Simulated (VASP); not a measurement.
# What PBE and HSE06 cost for LaSi31

The system is a supercell of composition LaSi31 with a charge of −1 per cell. A run at the HSE06 level (32 atoms, 1×1×1 shifted k mesh) needed 5.2 min in VASP, with 1 MPI rank on an Intel Xeon (Emerald Rapids). Every run below took under ten minutes.

Cell: 32 atoms, edges of 9.474 Å, angles of 109.5°, 20.46 Å³ per atom. Single points with forces and stress, run with VASP 6.6.1. Settings: no spin polarisation.
- PBE (plane waves to 400 eV with PAW (La, Si); 1×1×1 mesh): 1.8 min with 1 MPI rank on an Intel Xeon; largest force 0.604 eV/Å
- r²SCAN (plane waves to 440 eV with PAW (La, Si); 1×1×1 shifted mesh; symmetry off): 8.9 min with 1 MPI rank on an Intel Xeon (Emerald Rapids); largest force 0.164 eV/Å
- HSE06 (plane waves to 400 eV with PAW (La, Si); 1×1×1 shifted mesh; PRECFOCK = Fast; symmetry off): 5.2 min with 1 MPI rank on an Intel Xeon (Emerald Rapids); largest force 0.197 eV/Å

No ratio to PBE is drawn for r²SCAN or HSE06, since the runs differ in hardware and settings. The times of r²SCAN and HSE06 include a first step with PBE, which took 1.9 min and 91 s.

Each step of the HSE06 run was launched with `mpirun -np 1 vasp_std > vasp.out`.

Times are wall-clock times, each measured once on a shared host, where other jobs can slow it. The 1×1×1 mesh is coarse, and a denser one would cost more. Results belong to these settings; their convergence is not shown here.
